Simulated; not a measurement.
How long does HSE06 take for SiS2?

The system is a crystal of composition SiS2. A run at the HSE06 level (3 atoms, 6×6×6 k mesh) finished in 3.9 min, on 2 threads of an Arm Neoverse N1. Every run below took under five minutes.

Cell: 3 atoms, space group R3m, edges of 6.292 Å, angles of 29.7°, 18.06 Å³ per atom. Single points with forces and stress, computed with an electronic-structure code. Settings: a 6×6×6 k mesh; no spin polarisation.

Method  Basis        Gap (eV)  Pressure (GPa)  Largest force (eV/Å)  Wall time  Hardware                    Notes
PBE     PAW, 420 eV  0.10      2.5             0.177                 1.1 s      4 threads, Arm Neoverse N1
r²SCAN  PAW, 500 eV  0.35      0.9             0.066                 3.2 s      4 threads, Arm Neoverse N1
HSE06   PAW, 420 eV  0.78      −0.8            0.328                 3.9 min    2 threads, Arm Neoverse N1  also bands on a path and fields on a grid

No ratio to PBE is drawn for r²SCAN or HSE06, since the runs differ in hardware or settings. The gap is 0.68 eV wider with HSE06 than with PBE.

Starting cell: 3 atoms, space group R3m, edges of 6.175 Å, angles of 30.2°, 17.55 Å³ per atom. Relaxation of cell and atoms, computed with an electronic-structure code. Settings: plane waves to 500 eV with PAW; an 8×8×8 k mesh; no spin polarisation. r²SCAN+rVV10 took 27 s on 2 threads of an AMD EPYC 9R45 (Zen 5). Result: relaxed volume 18.05 Å³/atom, gap 0.36 eV.

The HSE06 run was launched with:
    dft run input.yaml --threads 2 --pin off --max-ram 2211MiB --backend cpu --events-out ev --progress --plain --runs-dir out

Each time is the wall time of a single run on a shared host, where other jobs can slow it. The program was a development build of December 2026, and later builds may differ in speed. Gaps are read on the k mesh, which can miss the band edges. The results hold for the settings shown, and need not be converged.
